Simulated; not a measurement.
The cost of calculations on C4H13N2OY

C4H13N2OY has 21 atoms, and is taken here as neutral and with spin multiplicity 1. A run at the CCSD(T)/def2-TZVPP level (455 basis functions) needed 62 s, on one NVIDIA H100 GPU and 4 threads of an AMD EPYC 7R13 (Zen 3). Every run below took under five minutes.

Neighbour distances include: Y–O 2.03 Å, Y–N 2.16 Å, Y–C 3.15 to 3.25 Å, C–N 1.44 Å. Single points, computed with an electronic-structure code. Settings: core potential. Each one ran with one NVIDIA H100 GPU and 4 threads of an AMD EPYC 7R13 (Zen 3).

Method      Basis                       Energy (hartree)  Correlation energy (hartree)  HOMO–LUMO gap (eV)  Dipole (D)  Wall time  Notes
LDA         def2-TZVPP (455 functions)  −380.48474        –                             2.30                –           6.0 s
revPBE-D4   def2-TZVPP (455 functions)  −383.51308        –                             2.44                –           3.6 s
B97M-V      def2-TZVPP (455 functions)  −383.51804        –                             2.73                –           5.5 s
r²SCAN-D4   def2-TZVPP (455 functions)  −383.36517        –                             2.95                0.39        4.3 s      also forces
HSE06-D4    def2-TZVPP (455 functions)  −383.11847        –                             3.54                –           5.5 s
PBE0-D4     def2-TZVPP (455 functions)  −383.13988        –                             4.29                –           2.8 s
r²SCAN0-D4  def2-TZVPP (455 functions)  −383.29619        –                             4.67                –           6.0 s
PBE-QIDH    def2-TZVPP (455 functions)  −383.02998        –                             –                   –           6.0 s      7 frozen orbitals
MP2         def2-QZVPP (870 functions)  −382.73435        −1.78988                      –                   –           12 s       7 frozen orbitals
RPA@PBE     def2-TZVPP (455 functions)  −383.47037        −2.64181                      –                   –           6.0 s      7 frozen orbitals
CCSD(T)     def2-TZVPP (455 functions)  −382.69622        −1.77193                      –                   –           62 s       7 frozen orbitals

No ratio to LDA/def2-TZVPP is drawn for the higher levels, because of different settings or a GPU on a shared host.

The CCSD(T)/def2-TZVPP run was launched with:
    dft run in.yaml --threads 4 --pin off --events-out ev --progress --plain --max-ram 66560MiB --backend cuda --devices 0, --max-vram 37GiB

Each time is the wall time of a single run on a shared host, where other jobs can slow it. Other jobs may have used the GPU too. The program was a development build of December 2026, and later builds may differ in speed. Unless noted, its times include a search for a lower state from other starts. The results hold for the settings shown, and need not be converged.
